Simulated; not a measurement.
# Timings for ZnSiPO: r²SCAN, CCSD(T) and more

ZnSiPO (SMILES [O]1[Si]2=[P][Zn-]12) has 4 atoms, and is taken here with a charge of −1 and with spin multiplicity 1. A run at the CCSD(T)/def2-SVPD level (105 basis functions) took 35 s, on 1 thread of an AMD EPYC (Zen 3).

Neighbour distances include: Zn–P 2.33 Å, Zn–Si 2.57 Å, Zn–O 1.98 Å, Si–P 2.20 Å. Single points, computed with an electronic-structure code. Each one ran with 1 thread of an AMD EPYC (Zen 3).
- PBE0 (def2-TZVPD, 177 functions; also forces): 12 s; energy −2485.01897 hartree, HOMO–LUMO gap 2.65 eV
- MP2 (def2-TZVPPD, 203 functions; 16 frozen orbitals): 24 s; energy −2483.76909 hartree, correlation energy −1.35147 hartree
- CCSD(T) (def2-SVPD, 105 functions; 16 frozen orbitals): 35 s; energy −2482.70464 hartree, correlation energy −0.83324 hartree

No ratio to PBE0/def2-TZVPD is drawn for MP2/def2-TZVPPD or CCSD(T)/def2-SVPD, since the runs differ in settings.

Another geometry was used too. Neighbour distances include: Zn–P 2.21 Å, Zn–Si 2.73 Å, Zn–O 2.08 Å, Si–P 2.30 Å. Single point, computed with an electronic-structure code. Settings: def2-SVPD (105 functions); no search from other starts. r²SCAN-D4 took 7.5 s on 1 thread of an AMD EPYC (Zen 3). Result: energy −2484.93598 hartree.

The CCSD(T)/def2-SVPD run was launched with `dft run input.yaml --threads 1 --pin off --max-ram 2610MiB --events-out events.jsonl --progress --plain --runs-dir runs`.

Times are wall-clock times, each measured once on a host shared with other jobs, which makes it rough. The times of the program are those of a development build of December 2026. Unless noted, its times include a search for a lower state from other starts. Results belong to these settings; their convergence is not shown here.
